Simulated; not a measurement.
# How long does PBE0 take for ZnSiNH5O?

ZnSiNH5O (SMILES [NH2][Zn][O][SiH3]) has 9 atoms, and is taken here as neutral and with spin multiplicity 3, which need not be its ground state. A run at the PBE0/def2-TZVPD level (216 basis functions) took 7.2 s, on 2 threads of an AMD EPYC 9B45 (Zen 5). Every run below took under ten seconds.

Neighbour distances include: Zn–O 2.06 Å, Zn–N 2.10 Å, Si–O 1.56 Å, Si–H 1.48 Å. Single points, computed with an electronic-structure code. Settings: unrestricted. Each one ran with 2 threads of an AMD EPYC 9B45 (Zen 5).
- r²SCAN-D4 (def2-SVP, 102 functions; no search from other starts): 1.2 s; energy −2201.24816 hartree
- HF (STO-3G, 42 functions): 2.9 s; energy −2173.53451 hartree

No cost ratio is given, since the runs differ in settings.

Another geometry was used too. Neighbour distances include: Zn–O 1.77 Å, Zn–N 1.81 Å, Si–O 1.64 Å, Si–H 1.50 Å. Single point, run with an electronic-structure code. Settings: def2-TZVPD (216 functions); unrestricted. PBE0 took 7.2 s on 2 threads of an AMD EPYC 9B45 (Zen 5). Result: energy −2201.31864 hartree.

The PBE0/def2-TZVPD run was launched with `dft run input.yaml --threads 2 --pin off --max-ram 5220MiB --events-out events.jsonl --progress --plain --runs-dir runs`.

Times are wall-clock times, each measured once on a host shared with other jobs, which makes it rough. The program was a development build of December 2026, and later builds may differ in speed. Unless noted, its times include a search for a lower state from other starts. Results belong to these settings; their convergence is not shown here.
